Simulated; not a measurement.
# The cost of calculations on C3H9NSi2

C3H9NSi2 (SMILES C#C[SiH](C)N[SiH3]) has 15 atoms, and is taken here as neutral and with spin multiplicity 1. A run at the CCSD(T)/def2-SVP level (137 basis functions) finished in 71 s, on 2 threads of an AMD EPYC (Zen 3). Every run below took under five minutes.

Neighbour distances include: Si–N 1.74 to 1.75 Å, Si–C 1.85 to 1.87 Å, C–C 1.22 Å, Si–H 1.49 to 1.50 Å. Single points, run with an electronic-structure code. Each one ran with 2 threads of an AMD EPYC (Zen 3).

| Method | Basis | Energy (hartree) | Correlation energy (hartree) | Wall time | Notes |
| --- | --- | --- | --- | --- | --- |
| MP2 | def2-TZVPP (334 functions) | −752.20346 | −0.93720 | 38 s | 14 frozen orbitals |
| CCSD(T) | def2-SVP (137 functions) | −751.71138 | −0.85464 | 71 s | 14 frozen orbitals |

No ratio is drawn from the two times, since the runs differ in settings.

Another geometry was used too. Neighbour distances include: Si–N 1.73 to 1.74 Å, Si–C 1.86 to 1.89 Å, C–C 1.20 Å, Si–H 1.46 to 1.47 Å. Single point, run with an electronic-structure code. Settings: def2-SVP (137 functions); no search from other starts. r²SCAN-D4 took 11 s on 2 threads of an AMD EPYC (Zen 3). Result: energy −752.98981 hartree, HOMO–LUMO gap 5.61 eV.

The CCSD(T)/def2-SVP run was launched with `dft run input.yaml --threads 2 --pin off --max-ram 5220MiB --events-out events.jsonl --progress --plain --runs-dir runs`.

Each time is the wall time of a single run on a host shared with other jobs, which makes it rough. The times of the program are those of a development build of December 2026. Unless noted, its times include a search for a lower state from other starts. The results hold for the settings shown, and need not be converged.
